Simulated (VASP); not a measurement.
# TiC2 at 2 levels of theory: results, times and hardware

The system is a crystal of composition TiC2. A run at the HSE06 level (3 atoms, 4×4×4 k mesh) needed 3.8 min in VASP, with 1 MPI rank on an Intel Xeon 6975P-C (Granite Rapids).

Cell: 3 atoms, space group Fm-3m, edges of 3.402 Å, angles of 60°, 9.28 Å³ per atom. Single points, computed with VASP 6.6.1. Settings: plane waves to 520 eV with PAW (C, Ti_sv); no spin polarisation. Each one ran with 1 MPI rank on an Intel Xeon 6975P-C (Granite Rapids).
- PBE (6×6×6 mesh): 7.0 s; no gap, pressure 26.4 GPa
- HSE06 (4×4×4 mesh; also fields on a grid): 3.8 min; no gap, pressure 23.4 GPa

No cost ratio is given, since the runs differ in settings. The time of HSE06 includes a first step with PBE, which took 3.9 s.

Each step of the HSE06 run was launched with `mpirun -np 1 vasp_std > vasp.out`.

Each time is the wall time of a single run on a shared host, where other jobs can slow it. The 4×4×4 mesh is coarse, and a denser one would cost more. Results belong to these settings; their convergence is not shown here.
